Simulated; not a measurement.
LiBSiH3S at 6 levels of theory: results, times and hardware

LiBSiH3S has 7 atoms, and is taken here with a charge of −1 and with spin multiplicity 1. A run at the CCSD(T)/def2-TZVPPD level (209 basis functions) needed 69 s, on 2 threads of an Arm Neoverse V2. Every run below took under five minutes.

Neighbour distances include: B–S 1.72 Å, Li–S 2.35 Å, B–Si 1.89 Å, Li–Si 2.68 Å. Single points, computed with an electronic-structure code. Settings: def2-TZVPPD (209 functions). Hardware for each run: 2 threads of an Arm Neoverse V2.

Method     Energy (hartree)  Correlation energy (hartree)  HOMO–LUMO gap (eV)  Wall time  Notes
PBE-D4     −721.54250        –                             –                   4.1 s
r²SCAN-D4  −721.84537        –                             –                   8.0 s
B3LYP-D4   −721.98218        –                             –                   4.5 s
PBE0-D4    −721.60410        –                             2.49                4.3 s
ωB97M-V    −721.84241        –                             –                   16 s
CCSD(T)    −720.90925        −0.55149                      –                   69 s       11 frozen orbitals

At the same numerical settings on the same kind of machine, r²SCAN-D4 took about 2.0 times as long as PBE-D4, ωB97M-V about 3.9 times and CCSD(T) about 17 times.

The CCSD(T) run was launched with:
    dft run in.yaml --threads 2 --pin off --events-out ev --progress --plain --max-ram 4352MiB

Times are wall-clock times, each measured once on a shared host, where other jobs can slow it. The times of the program are those of a development build of December 2026. Unless noted, its times include a search for a lower state from other starts. The results hold for the settings shown, and need not be converged.
